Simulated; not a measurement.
# What PBE and RPA@PBE cost for C54H20S18

C54H20S18 (SMILES c1cc2sc(-c3cc4sc(-c5cc6sc(-c7cc8sc(-c9cc%10sc(-c%11cc%12sc(-c%13cc%14sc(-c%15cc%16sc(-c%17cc%18sccc%18s%17)cc%16s%15)cc%14s%13)cc%12s%11)cc%10s9)cc8s7)cc6s5)cc4s3)cc2s1) has 92 atoms, and is taken here as neutral and with spin multiplicity 1. A run at the RPA@PBE/def2-SVP level (1180 basis functions) needed 30 s, on one NVIDIA H100 GPU and 11 threads of an AMD EPYC 7R13 (Zen 3), building on an earlier run.

Neighbour distances: C–S 1.74 to 1.77 Å, C–C 1.38 to 1.44 Å, C–H 1.10 Å. Single points, run with an electronic-structure code. Settings: no search from other starts. Each run used one NVIDIA H100 GPU and 11 threads of an AMD EPYC 7R13 (Zen 3).

| Method | Basis | Energy (hartree) | Correlation energy (hartree) | HOMO–LUMO gap (eV) | Dipole (D) | Wall time | Notes |
| --- | --- | --- | --- | --- | --- | --- | --- |
| PBE-D4 | def2-SVP (1180 functions) | −9228.21191 | – | 1.23 | 0.06 | 10 s | density fitting; started from an earlier run; also forces |
| r²SCAN-D4 | def2-SVP (1180 functions) | −9232.01205 | – | 1.32 | – | 8.0 s | density fitting; started from an earlier run |
| HF | STO-3G (452 functions) | −9108.80480 | – | 6.97 | – | 9.0 s | density fitting |
| PBE0-D4 | def2-SVP (1180 functions) | −9228.84192 | – | 2.34 | – | 13 s | density fitting; started from an earlier run |
| MP2 | def2-SVP (1180 functions) | −9217.41340 | −9.39915 | – | – | 78 s | 144 frozen orbitals; started from an earlier run |
| RPA@PBE | def2-SVP (1180 functions) | −9221.67950 | −14.23072 | – | – | 30 s | 144 frozen orbitals; started from an earlier run |

No ratio to PBE-D4/def2-SVP is drawn for the higher levels, since the runs differ in settings.

The RPA@PBE/def2-SVP run was launched with `dft run in.yaml --threads 11 --pin off --events-out ev --progress --plain --max-ram 174080MiB --backend cuda --devices 0, --max-vram 75GiB`.

Times are wall-clock times, each measured once on a shared host, where other jobs can slow it. The program was a development build of December 2026, and later builds may differ in speed. Results belong to these settings; their convergence is not shown here.
